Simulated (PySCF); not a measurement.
The cost of calculations on C6H5ClFN

C6H5ClFN (SMILES C=CC=C(Cl)C(F)C#N) has 14 atoms, and is taken here as neutral and with spin multiplicity 1. An NMR calculation at the PBE0/pcSseg-1 level (185 basis functions) finished in 38 s in PySCF, on 1 thread of an Arm Neoverse V1. Every run below took under five minutes.

Neighbour distances include: C–Cl 1.73 Å, C–F 1.37 Å, C–N 1.14 Å, C–C 1.33 to 1.51 Å. NMR calculations with field gradients and fields on a grid, run with PySCF 2.14.0 (with in-house routines). Settings: density fitting. Each run used 1 thread of an Arm Neoverse V1.

Method   Basis                      Mean C shielding (ppm)  Mean H shielding (ppm)  HOMO–LUMO gap (eV)  Wall time  Notes
HCTH407  6-31++G** (196 functions)  82.8                    25.52                   3.68                61 s       also a triplet excitation
PBE0     pcSseg-1 (185 functions)   62.9                    25.41                   5.57                38 s

No cost ratio is given, since the runs differ in settings.

Times are wall-clock times, each measured once on a shared host, where other jobs can slow it. Results belong to these settings; their convergence is not shown here.
